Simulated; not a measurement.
# What PBE and r²SCAN cost for MgAs

The system is a crystal of composition MgAs. A relaxation of cell and atoms at the r²SCAN level (6 atoms, 9×9×9 k mesh) took 12 min, on 1 thread of an Intel Xeon Platinum 8175M (Skylake).

Starting cell: 6 atoms, space group R32, edges of 5.094 Å, angles of 86.5°, 21.91 Å³ per atom. Relaxations of cell and atoms, computed with an electronic-structure code. Settings: no spin polarisation.

| Method | Basis | k mesh | Relaxed volume (Å³/atom) | Gap (eV) | Wall time | Hardware | Notes |
| --- | --- | --- | --- | --- | --- | --- | --- |
| PBE | PAW, 420 eV | 6×6×6 | 21.87 | none | 79 s | 1 thread, Arm Neoverse V2 |  |
| r²SCAN | PAW, 500 eV | 9×9×9 | 21.40 | none | 12 min | 1 thread, Intel Xeon Platinum 8175M (Skylake) | also fields on a grid |

No ratio is drawn from the two times, since the runs differ in hardware and settings.

The r²SCAN run was launched with `dft run input.yaml --threads 1 --pin off --max-ram 2560MiB --backend cpu --events-out ev --progress --plain --runs-dir out`.

Each time is the wall time of a single run on a shared host, where other jobs can slow it. The times of the program are those of a development build of December 2026. Results belong to these settings; their convergence is not shown here.
